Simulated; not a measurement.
# Timings for C3H8BN: SVWN5, LC-ωPBE and more

C3H8BN (SMILES C=CB(C)N) has 13 atoms, and is taken here as neutral and with spin multiplicity 3, which need not be its ground state. A run at the LC-ωPBE/ANO-RCC-VTZP level (262 basis functions) took 17 s, on 4 threads of an Arm Neoverse V1. Every run below took under a minute.

Neighbour distances include: C–C 1.33 Å, B–N 1.40 Å, B–C 1.56 to 1.58 Å, N–H 1.01 Å. Single points, run with an electronic-structure code. Each run used 4 threads of an Arm Neoverse V1.

| Method | Basis | Energy (hartree) | Dipole (D) | Wall time | Notes |
| --- | --- | --- | --- | --- | --- |
| SVWN5 | def2-TZVPP (267 functions) | −196.84084 | – | 3.3 s | unrestricted |
| LC-ωPBE | ANO-RCC-VTZP (262 functions) | −198.66240 | 1.09 | 17 s | restricted open-shell; also forces |
| r²SCAN0 | def2-mTZVPP (140 functions) | −198.56198 | 1.21 | 6.5 s | unrestricted; also forces |

No ratio to SVWN5/def2-TZVPP is drawn for LC-ωPBE/ANO-RCC-VTZP or r²SCAN0/def2-mTZVPP, since the runs differ in settings.

The LC-ωPBE/ANO-RCC-VTZP run was launched with `dft run in.yaml --threads 4 --pin off --events-out ev --progress --plain --max-ram 10444MiB`.

Each time is the wall time of a single run on a host shared with other jobs, which makes it rough. The times of the program are those of a development build of December 2026. Unless noted, its times include a search for a lower state from other starts. The results hold for the settings shown, and need not be converged.
